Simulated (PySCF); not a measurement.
How long does B3LYP take for HgH5O?

HgH5O has 7 atoms, and is taken here with a charge of −1 and with spin multiplicity 1. A run at the B3LYP level (71 basis functions) finished in 2.8 s in PySCF, on 2 threads of an Arm Neoverse V1, building on an earlier run.

Neighbour distances: Hg–H 1.75 to 1.84 Å, O–H 0.98 to 0.99 Å. No bond of normal length joins HgH3 and H2O, which come within 1.96 Å. Single points with forces, computed with PySCF 2.14.0. Settings: Hg def2-SVP with ECP60, H def2-SVP, O def2-SVP (71 functions); density fitting; started from an earlier run. Each run used 2 threads of an Arm Neoverse V1.

Method  Energy (hartree)  HOMO–LUMO gap (eV)  Wall time
BLYP    −231.54312        3.68                3.3 s
M06-L   −231.67854        4.42                4.5 s
B3LYP   −231.66297        5.08                2.8 s
ωB97X   −231.61284        9.40                3.4 s

No ratio to BLYP is drawn for M06-L, B3LYP or ωB97X, because of a start from an earlier run. The highest filled level lies above zero in at least one run, where the extra charge is then held only by the finite basis.

The B3LYP run was launched with:
    OMP_NUM_THREADS=2 python run.py

Each time is the wall time of a single run on a shared host, where other jobs can slow it. The results hold for the settings shown, and need not be converged.
